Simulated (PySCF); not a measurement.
# What BHandHLYP and PBE0 cost for C8H11N

C8H11N (SMILES CC1CCC2C(C#N)C12) has 20 atoms, and is taken here as neutral and with spin multiplicity 1. An NMR calculation at the PBE0/pcSseg-1 level (208 basis functions) took 44 s in PySCF, on 1 thread of an Intel Xeon Platinum 8581C (Emerald Rapids). Every run below took under a minute.

Neighbour distances: C–N 1.15 Å, C–C 1.42 to 1.54 Å, C–H 1.08 to 1.10 Å. NMR calculations, run with PySCF 2.14.0 (with in-house routines). Settings: pcSseg-1 (208 functions); density fitting. Each one ran with 1 thread of an Intel Xeon Platinum 8581C (Emerald Rapids).
- BHandHLYP (continuum solvent, chloroform): 33 s; mean C shielding 147.3 ppm, mean H shielding 30.16 ppm, HOMO–LUMO gap 10.84 eV
- PBE0 (also field gradients and fields on a grid): 44 s; mean C shielding 147.3 ppm, mean H shielding 30.00 ppm, HOMO–LUMO gap 8.70 eV

No ratio is drawn from the two times, since the runs differ in settings.

Each time is the wall time of a single run on a shared host, where other jobs can slow it. The results hold for the settings shown, and need not be converged.
